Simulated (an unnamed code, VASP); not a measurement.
# NbBSe4: PBEsol and r²SCAN

The system is a crystal of composition NbBSe4. A relaxation of cell and atoms at the r²SCAN+rVV10 level (6 atoms, 4×8×4 k mesh) needed 6.0 min in the unnamed code, on 2 threads of an Arm Neoverse N1.

Starting cell: 6 atoms, space group P2/m, edges of 5.715, 3.182 and 6.411 Å, angles of 90°, 80.9° and 90°, 19.19 Å³ per atom. Relaxation of cell and atoms, run with the unnamed code. Settings: plane waves to 500 eV with PAW; a 4×8×4 k mesh; no spin polarisation. r²SCAN+rVV10 took 6.0 min on 2 threads of an Arm Neoverse N1. Result: relaxed volume 20.49 Å³/atom, no gap.

The cell is the same as at the start above. Single point with forces and stress, run with VASP 6.6.1. Settings: plane waves to 500 eV with PAW (B, Nb_sv, Se); a 4×6×4 k mesh; no spin polarisation; PBEsol. Result: no gap, pressure 0.1 GPa, largest force 0.028 eV/Å.

The r²SCAN+rVV10 run was launched with `dft run input.yaml --threads 2 --pin off --max-ram 2211MiB --backend cpu --events-out ev --progress --plain --runs-dir out`.

Times are wall-clock times, each measured once on a shared host, where other jobs can slow it. The times of the unnamed code are those of a development build of December 2026. Results belong to these settings; their convergence is not shown here.
